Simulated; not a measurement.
# Timings for Si2NH7O6: PBE, PBE0 and more

Si2NH7O6 has 16 atoms, and is taken here with a charge of −1 and with spin multiplicity 2. A run at the PBE0-D4/def2-TZVPD level (426 basis functions) finished in 10 s, on one NVIDIA H100 GPU and 2 threads of an AMD EPYC 7R13 (Zen 3). Every run below took under a minute.

Neighbour distances: Si–O 1.64 to 1.67 Å, Si–N 1.71 to 1.74 Å, O–H 0.96 to 0.98 Å, N–H 1.02 Å. Single points, run with an electronic-structure code. Settings: def2-TZVPD (426 functions); unrestricted; no search from other starts. Each one ran with one NVIDIA H100 GPU and 2 threads of an AMD EPYC 7R13 (Zen 3).
- PBE-D4 (started from an earlier run): 7.5 s; energy −1089.13377 hartree
- LC-ωPBE (started from an earlier run): 11 s; energy −1089.46310 hartree
- PBE0-D4: 10 s; energy −1089.17983 hartree

No ratio to PBE-D4 is drawn for LC-ωPBE or PBE0-D4, because of different settings or a start from an earlier run. The highest filled level lies above zero in at least one run, where the extra charge is then held only by the finite basis.

The PBE0-D4 run was launched with `dft run in.yaml --threads 2 --pin off --events-out ev --progress --plain --max-ram 32768MiB --backend cuda --devices 0, --max-vram 18GiB`.

Times are wall-clock times, each measured once on a shared host, where other jobs can slow it. Other jobs may have used the GPU too. The times of the program are those of a development build of December 2026. The results hold for the settings shown, and need not be converged.
